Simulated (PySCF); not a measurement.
# C6H12O2 at 2 levels of theory: results, times and hardware

C6H12O2 (SMILES CCCC1OCCO1) has 20 atoms, and is taken here as neutral and with spin multiplicity 1. An NMR calculation at the PBE0/pcSseg-1 level (196 basis functions) needed 31 s in PySCF, on 1 thread of an Intel Xeon Platinum 8488C (Sapphire Rapids).

Neighbour distances: C–O 1.41 Å, C–C 1.52 to 1.55 Å, C–H 1.09 to 1.11 Å. NMR calculations, run with PySCF 2.14.0 (with in-house routines). Settings: density fitting.
- KT3 (6-31++G**, 216 functions): 54 s on 1 thread of an AMD EPYC 7R13 (Zen 3); mean C shielding 142.7 ppm, mean H shielding 29.33 ppm, HOMO–LUMO gap 5.49 eV
- PBE0 (pcSseg-1, 196 functions; also field gradients): 31 s on 1 thread of an Intel Xeon Platinum 8488C (Sapphire Rapids); mean C shielding 132.2 ppm, mean H shielding 29.20 ppm, HOMO–LUMO gap 8.96 eV

No cost ratio is given, since the runs differ in hardware and settings.

Times are wall-clock times, each measured once on a host shared with other jobs, which makes it rough. Results belong to these settings; their convergence is not shown here.
